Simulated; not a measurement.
# C5H6FNSe: results and run times by method

C5H6FNSe (SMILES Cc1c[se]nc1CF) has 14 atoms, and is taken here as neutral and with spin multiplicity 1. A run at the CCSD(T)/def2-SVP level (160 basis functions) needed 77 s, on 4 threads of an Arm Neoverse V1. Every run below took under five minutes.

Neighbour distances include: N–Se 1.82 Å, C–Se 1.86 Å, C–F 1.39 Å, C–N 1.31 Å. Single points, run with an electronic-structure code. Each one ran with 4 threads of an Arm Neoverse V1.
- MP2 (def2-TZVPP, 349 functions; 16 frozen orbitals): 15 s; energy −2748.20170 hartree, correlation energy −1.53864 hartree
- CCSD(T) (def2-SVP, 160 functions; 16 frozen orbitals): 77 s; energy −2747.30078 hartree, correlation energy −1.34124 hartree

No ratio is drawn from the two times, since the runs differ in settings.

Another geometry was used too. Neighbour distances include: N–Se 1.77 Å, C–Se 1.85 Å, C–F 1.38 Å, C–N 1.31 Å. Single point, computed with an electronic-structure code. Settings: def2-SVP (160 functions); no search from other starts. r²SCAN-D4 took 2.7 s on 4 threads of an Arm Neoverse V1. Result: energy −2749.52280 hartree.

The CCSD(T)/def2-SVP run was launched with `dft run input.yaml --threads 4 --pin off --max-ram 7830MiB --events-out events.jsonl --progress --plain --runs-dir runs`.

Each time is the wall time of a single run on a shared host, where other jobs can slow it. The program was a development build of December 2026, and later builds may differ in speed. Unless noted, its times include a search for a lower state from other starts. The results hold for the settings shown, and need not be converged.
